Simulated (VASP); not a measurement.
# What PBE and HSE06 cost for MgSi15C15

The system is a supercell of composition MgSi15C15 with a charge of +2 per cell. A run at the HSE06 level (31 atoms, 1×1×1 shifted k mesh) took 7.8 min in VASP, with 1 MPI rank on an AMD EPYC (Zen 5). Every run below took under ten minutes.

Cell: 31 atoms, edges of 7.586 Å, angles of 109.5°, 10.84 Å³ per atom. Single points with forces, stress and fields on a grid, computed with VASP 6.6.1. Settings: a 1×1×1 shifted k mesh; no spin polarisation; symmetry off.
- PBE (plane waves to 520 eV with PAW (C, Mg, Si)): 2.1 min with 1 MPI rank on an AMD EPYC (Zen 4); no gap, largest force 0.017 eV/Å
- r²SCAN (plane waves to 580 eV with PAW (C, Mg, Si)): 4.2 min with 1 MPI rank on an AMD EPYC (Zen 5); no gap, largest force 0.166 eV/Å
- HSE06 (plane waves to 520 eV with PAW (C, Mg, Si); PRECFOCK = Fast): 7.8 min with 1 MPI rank on an AMD EPYC (Zen 5); largest force 0.296 eV/Å

No ratio to PBE is drawn for r²SCAN or HSE06, since the runs differ in hardware or settings. The times of r²SCAN and HSE06 include a first step with PBE, which took 98 s and 95 s.

Each step of the HSE06 run was launched with `mpirun -np 1 vasp_std > vasp.out`.

Each time is the wall time of a single run on a shared host, where other jobs can slow it. The 1×1×1 mesh is coarse, and a denser one would cost more. Results belong to these settings; their convergence is not shown here.
